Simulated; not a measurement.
# Timings for CH7ClGaN: revPBE and PBE0

CH7ClGaN has 11 atoms, and is taken here as neutral and with spin multiplicity 1. A geometry optimisation at the PBE0/def2-SVP level (113 basis functions) took 26 s, on 2 threads of an Intel Xeon Platinum 8259CL (Cascade Lake). Every run below took under a minute.

Neighbour distances at the start include: Ga–Cl 2.22 Å, Ga–N 1.80 Å, Ga–C 1.94 Å, N–H 1.01 Å. No bond of normal length joins CH5ClGaN and H2, which come within 2.62 Å. Geometry optimisation, run with an electronic-structure code. Settings: def2-SVP (113 functions). PBE0 took 26 s on 2 threads of an Intel Xeon Platinum 8259CL (Cascade Lake). Result: energy −2481.19571 hartree, dipole 2.88 D.

Neighbour distances at the start include: Ga–Cl 2.23 Å, Ga–N 1.83 Å, Ga–C 1.97 Å, N–H 1.02 Å. No bond of normal length joins CH5ClGaN and H2, which come within 2.63 Å. Geometry optimisation, run with an electronic-structure code. Settings: def2-SVP (113 functions). revPBE took 37 s on 2 threads of an Intel Xeon Platinum 8259CL (Cascade Lake). Result: energy −2481.46008 hartree, dipole 2.97 D.

The PBE0 run was launched with `dft run input.yaml --threads 2 --pin off --max-ram 3072MiB --backend cpu --events-out ev --progress --plain --runs-dir out`.

Times are wall-clock times, each measured once on a shared host, where other jobs can slow it. The program was a development build of December 2026, and later builds may differ in speed. Unless noted, its times include a search for a lower state from other starts. The results hold for the settings shown, and need not be converged.
